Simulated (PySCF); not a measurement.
# How long does PBE0 take for C3H7N?

C3H7N (SMILES [CH-]=[N+](C)C) has 11 atoms, and is taken here as neutral and with spin multiplicity 1. A run at the PBE0-D3(BJ)/ma-def2-TZVP level (182 basis functions) needed 10 s in PySCF, on 1 thread of an Arm Neoverse N1. Every run below took under a minute.

Neighbour distances: C–N 1.31 to 1.46 Å, C–H 1.09 to 1.11 Å. Single points, computed with PySCF 2.14.0 (with in-house routines). Settings: ma-def2-TZVP (182 functions); density fitting. Each one ran with 1 thread of an Arm Neoverse N1.
- BP86-D3(BJ): 19 s; energy −173.26575 hartree, HOMO–LUMO gap 3.01 eV, dipole 3.86 D
- PBE-D3(BJ): 19 s; energy −173.02936 hartree, HOMO–LUMO gap 2.95 eV, dipole 3.86 D
- PBE0-D3(BJ): 10 s; energy −173.04764 hartree, HOMO–LUMO gap 5.35 eV, dipole 3.82 D
- ωB97X-D3(BJ): 12 s; energy −173.34158 hartree, HOMO–LUMO gap 9.29 eV, dipole 3.82 D

On like hardware and at like settings, PBE0-D3(BJ) took about 0.53 times as long as PBE-D3(BJ). A ratio under one can come from fewer iterations or a quieter host.

Each time is the wall time of a single run on a shared host, where other jobs can slow it. Results belong to these settings; their convergence is not shown here.
